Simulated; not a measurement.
# How long does r²SCAN take for BeBiNI2?

The system is a crystal of composition BeBiNI2. A run at the r²SCAN level (5 atoms, 6×6×10 k mesh) needed 28 s, on 1 thread of an Intel Xeon 6975P-C (Granite Rapids). Every run below took under a minute.

Starting cell: 5 atoms, space group P4mm, edges of 5.900, 5.900 and 3.800 Å, angles of 90°, 26.46 Å³ per atom. Relaxation of cell and atoms, computed with an electronic-structure code. Settings: plane waves to 420 eV with PAW; a 2×2×3 k mesh; no spin polarisation. PBE took 32 s on 1 thread of an Intel Xeon 6975P-C (Granite Rapids). Result: relaxed volume 27.32 Å³/atom, no gap.

Another cell: 5 atoms, space group P4/mmm, edges of 6.815, 6.815 and 3.061 Å, angles of 90°, 28.43 Å³ per atom. Single point with forces and stress, run with an electronic-structure code. Settings: plane waves to 500 eV with PAW; a 6×6×10 k mesh; no spin polarisation. r²SCAN took 28 s on 1 thread of an Intel Xeon 6975P-C (Granite Rapids). Result: no gap, pressure −0.7 GPa.

The r²SCAN run was launched with `dft run input.yaml --threads 1 --pin off --max-ram 2560MiB --backend cpu --events-out ev --progress --plain --runs-dir out`.

Each time is the wall time of a single run on a host shared with other jobs, which makes it rough. The times of the program are those of a development build of December 2026. The 2×2×3 mesh is coarse, and a denser one would cost more. The results hold for the settings shown, and need not be converged.
